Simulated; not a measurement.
# AlSi2H3Cl: results and run times by method

AlSi2H3Cl has 7 atoms, and is taken here with a charge of −1 and with spin multiplicity 1. A run at the r²SCAN-D4/def2-SVPD level (123 basis functions) needed 2.5 s, on 2 threads of an Intel Xeon Platinum 8259CL (Cascade Lake).

Neighbour distances include: Al–Cl 2.10 Å, Si–Si 2.25 Å, Al–Si 2.42 to 2.56 Å, Si–H 1.57 Å. No bond of normal length joins AlSi2H2Cl and H, which come within 2.00 Å. Single points, computed with an electronic-structure code. Hardware for each run: 2 threads of an Intel Xeon Platinum 8259CL (Cascade Lake).
- r²SCAN-D4 (def2-SVPD, 123 functions; no search from other starts): 2.5 s; energy −1282.94750 hartree, HOMO–LUMO gap 1.63 eV
- HF (STO-3G, 39 functions): 0.24 s; energy −1266.31520 hartree

No ratio is drawn from the two times, since the runs differ in settings.

The r²SCAN-D4/def2-SVPD run was launched with `dft run input.yaml --threads 2 --pin off --max-ram 4350MiB --events-out events.jsonl --progress --plain --runs-dir runs`.

Times are wall-clock times, each measured once on a shared host, where other jobs can slow it. The times of the program are those of a development build of December 2026. Unless noted, its times include a search for a lower state from other starts. The results hold for the settings shown, and need not be converged.
